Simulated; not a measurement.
# C2H5AlLi: results and run times by method

C2H5AlLi (SMILES [LiH]1<-[CH2]2[Al]<-[CH2]12) has 9 atoms, and is taken here as neutral and with spin multiplicity 2. A run at the r²SCAN-D4/def2-SVP level (80 basis functions) needed 3.3 s, on 2 threads of an Intel Xeon at 2.7 GHz. Every run below took under ten seconds.

Neighbour distances include: Al–C 2.11 Å, C–C 1.48 Å, Li–C 2.15 to 2.16 Å, C–H 1.09 Å. Single points, run with an electronic-structure code. Settings: unrestricted. Hardware for each run: 2 threads of an Intel Xeon at 2.7 GHz.

| Method | Basis | Energy (hartree) | Wall time | Notes |
| --- | --- | --- | --- | --- |
| r²SCAN-D4 | def2-SVP (80 functions) | −328.81105 | 3.3 s | no search from other starts |
| HF | STO-3G (29 functions) | −323.93819 | 0.30 s |  |

No ratio is drawn from the two times, since the runs differ in settings.

The r²SCAN-D4/def2-SVP run was launched with `dft run input.yaml --threads 2 --pin off --max-ram 4350MiB --events-out events.jsonl --progress --plain --runs-dir runs`.

Times are wall-clock times, each measured once on a shared host, where other jobs can slow it. The program was a development build of December 2026, and later builds may differ in speed. Unless noted, its times include a search for a lower state from other starts. The results hold for the settings shown, and need not be converged.
